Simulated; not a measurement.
C4H10SSi2: results and run times by method

C4H10SSi2 (SMILES CS[SiH]1C=CC[SiH2]1) has 17 atoms, and is taken here as neutral and with spin multiplicity 1. A run at the CCSD(T)/def2-SVP level (160 basis functions) needed 63 s, on 4 threads of an Arm Neoverse N1. Every run below took under five minutes.

Neighbour distances include: Si–S 2.16 Å, Si–Si 2.36 Å, C–S 1.84 Å, Si–C 1.88 to 1.92 Å. Single points, run with an electronic-structure code. Hardware for each run: 4 threads of an Arm Neoverse N1.

Method   Basis                       Energy (hartree)  Correlation energy (hartree)  Wall time  Notes
MP2      def2-TZVPP (390 functions)  −1133.87429       −1.08085                      21 s       19 frozen orbitals
CCSD(T)  def2-SVP (160 functions)    −1133.26688       −0.98912                      63 s       19 frozen orbitals

No ratio is drawn from the two times, since the runs differ in settings.

Another geometry was used too. Neighbour distances include: Si–S 2.16 Å, Si–Si 2.31 Å, C–S 1.82 Å, Si–C 1.88 to 1.92 Å. Single point, run with an electronic-structure code. Settings: def2-SVP (160 functions); no search from other starts. r²SCAN-D4 took 4.5 s on 4 threads of an Arm Neoverse N1. Result: energy −1135.03186 hartree.

The CCSD(T)/def2-SVP run was launched with:
    dft run input.yaml --threads 4 --pin off --max-ram 7830MiB --events-out events.jsonl --progress --plain --runs-dir runs

Each time is the wall time of a single run on a host shared with other jobs, which makes it rough. The times of the program are those of a development build of December 2026. Unless noted, its times include a search for a lower state from other starts. Results belong to these settings; their convergence is not shown here.
